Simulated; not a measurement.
C6F6: results and run times by method

C6F6 (SMILES Fc1c(F)c(F)c(F)c(F)c1F) has 12 atoms, and is taken here as neutral and with spin multiplicity 1. A run at the CCSD(T)/def2-TZVPP level (372 basis functions) finished in 25 s, on one NVIDIA H100 GPU and 2 threads of an AMD EPYC 7R13 (Zen 3).

Neighbour distances: C–F 1.32 Å, C–C 1.39 Å. Single points, computed with an electronic-structure code. Each one ran with one NVIDIA H100 GPU and 2 threads of an AMD EPYC 7R13 (Zen 3).

Method        Basis                       Energy (hartree)  Correlation energy (hartree)  HOMO–LUMO gap (eV)  Wall time  Notes
BLYP-D4       def2-TZVPP (372 functions)  −827.90268        –                             4.71                2.5 s
revPBE-D4     def2-TZVPP (372 functions)  −827.76458        –                             4.72                2.3 s
B97M-V        def2-TZVPP (372 functions)  −827.78566        –                             5.38                3.4 s
r²SCAN-D4     def2-TZVPP (372 functions)  −827.62348        –                             5.21                3.7 s      also forces
CAM-B3LYP-D4  def2-TZVPP (372 functions)  −827.74397        –                             9.35                2.4 s
HSE06-D4      def2-TZVPP (372 functions)  −827.12966        –                             6.24                2.3 s
PBE0-D4       def2-TZVPP (372 functions)  −827.16512        –                             7.01                2.3 s
PBE-QIDH      def2-TZVPP (372 functions)  −827.02938        –                             –                   6.0 s      12 frozen orbitals
MP2           def2-QZVPP (684 functions)  −826.72028        −2.57641                      –                   7.5 s      12 frozen orbitals
RPA@PBE       def2-TZVPP (372 functions)  −827.51272        −3.54230                      –                   6.5 s      12 frozen orbitals
CCSD(T)       def2-TZVPP (372 functions)  −826.58005        −2.47090                      –                   25 s       12 frozen orbitals

No ratio to BLYP-D4/def2-TZVPP is drawn for the higher levels, because of different settings or a GPU on a shared host. A busy host probably lengthened the run of RPA@PBE/def2-TZVPP.

The CCSD(T)/def2-TZVPP run was launched with:
    dft run in.yaml --threads 2 --pin off --events-out ev --progress --plain --max-ram 22528MiB --backend cuda --devices 0, --max-vram 18GiB

Each time is the wall time of a single run on a host shared with other jobs, which makes it rough. Other jobs may have used the GPU too. The times of the program are those of a development build of December 2026. Unless noted, its times include a search for a lower state from other starts. Results belong to these settings; their convergence is not shown here.
